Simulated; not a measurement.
# How long does r²SCAN take for LaPd2Al2?

The system is a crystal of composition LaPd2Al2. A relaxation of cell and atoms at the r²SCAN level (10 atoms, 8×8×4 k mesh) needed 4.8 min, on 1 thread of an Arm Neoverse V2. Every run below took under five minutes.

Starting cell: 10 atoms, space group P4/nmm, edges of 4.438, 4.438 and 10.003 Å, angles of 90°, 19.70 Å³ per atom. Relaxations of cell and atoms, computed with an electronic-structure code. Settings: an 8×8×4 k mesh; no spin polarisation.
- PBE (plane waves to 420 eV with PAW): 3.4 min on 1 thread of an Arm Neoverse V1; relaxed volume 20.01 Å³/atom, no gap
- r²SCAN (plane waves to 500 eV with PAW): 4.8 min on 1 thread of an Arm Neoverse V2; relaxed volume 19.74 Å³/atom, no gap

No cost ratio is given, since the runs differ in hardware and settings.

The r²SCAN run was launched with `dft run input.yaml --threads 1 --pin off --max-ram 2560MiB --backend cpu --events-out ev --progress --plain --runs-dir out`.

Each time is the wall time of a single run on a shared host, where other jobs can slow it. The times of the program are those of a development build of December 2026. Results belong to these settings; their convergence is not shown here.
